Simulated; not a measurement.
What PBE and PBE0 cost for SrHgGeSe4

The system is a crystal of composition SrHgGeSe4. A run at the PBE0 level (14 atoms, 2×4×4 k mesh) finished in 7.4 min, on 4 threads of an Intel Xeon Platinum 8375C (Ice Lake). Every run below took under ten minutes.

Starting cell: 14 atoms, space group Ama2, edges of 10.838, 6.315 and 6.315 Å, angles of 116.6°, 90° and 90°, 27.61 Å³ per atom. Relaxations of cell and atoms, run with an electronic-structure code. Settings: a 4×4×4 k mesh; no spin polarisation. Hardware for each run: 4 threads of an Intel Xeon Platinum 8375C (Ice Lake).

Method  Basis                         Relaxed volume (Å³/atom)  Gap (eV)  Wall time
LDA     PAW (an earlier set), 420 eV  26.28                     1.02      3.2 min
PBE     PAW (an earlier set), 420 eV  29.25                     1.23      4.1 min
r²SCAN  PAW (an earlier set), 500 eV  28.48                     1.53      4.9 min

No ratio to PBE is drawn for r²SCAN, since the runs differ in settings.

Another cell: 14 atoms, space group Ama2, edges of 10.942, 6.381 and 6.381 Å, angles of 116.5°, 90° and 90°, 28.48 Å³ per atom. Single point with forces, stress, DOS, Bader charges, populations and fields on a grid, computed with an electronic-structure code. Settings: plane waves to 420 eV with PAW (an earlier set); a 2×4×4 k mesh; no spin polarisation. PBE0 took 7.4 min on 4 threads of an Intel Xeon Platinum 8375C (Ice Lake). Result: gap 2.73 eV, pressure −0.2 GPa, largest force 0.138 eV/Å.

The PBE0 run was launched with:
    dft run input.yaml --threads 4 --pin off --max-ram 10240MiB --backend cpu --events-out ev --progress --plain --runs-dir out

Times are wall-clock times, each measured once on a shared host, where other jobs can slow it. The times of the program are those of a development build of December 2026. Gaps are read on the k mesh, which can miss the band edges. The results hold for the settings shown, and need not be converged.
